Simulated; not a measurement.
# CH5SSi at 3 levels of theory: results, times and hardware

CH5SSi (SMILES [CH2][SiH2]S) has 8 atoms, and is taken here as neutral and with spin multiplicity 2. A geometry optimisation at the PBE0/def2-SVP level (75 basis functions) needed 17 s, on 2 threads of an Arm Neoverse V2. Every run below took under a minute.

Neighbour distances include: Si–S 2.19 Å, Si–C 1.83 Å, S–H 1.32 Å, Si–H 1.45 to 1.46 Å. Single points, run with an electronic-structure code. Settings: unrestricted. Each run used 1 thread of an AMD EPYC 9R45 (Zen 5).

| Method | Basis | Energy (hartree) | Wall time | Notes |
| --- | --- | --- | --- | --- |
| r²SCAN-D4 | def2-SVP (75 functions) | −728.43799 | 1.4 s | no search from other starts |
| HF | STO-3G (28 functions) | −719.06130 | 0.12 s |  |

No cost ratio is given, since the runs differ in settings.

Neighbour distances at the start include: Si–S 2.19 Å, Si–C 1.83 Å, S–H 1.32 Å, Si–H 1.46 Å. Geometry optimisation, run with an electronic-structure code. Settings: def2-SVP (75 functions); unrestricted. PBE0 took 17 s on 2 threads of an Arm Neoverse V2. Result: energy −728.20369 hartree, dipole 1.74 D.

The PBE0/def2-SVP run was launched with `dft run input.yaml --threads 2 --pin off --max-ram 3072MiB --backend cpu --events-out ev --progress --plain --runs-dir out`.

Each time is the wall time of a single run on a host shared with other jobs, which makes it rough. The program was a development build of December 2026, and later builds may differ in speed. Unless noted, its times include a search for a lower state from other starts. The results hold for the settings shown, and need not be converged.
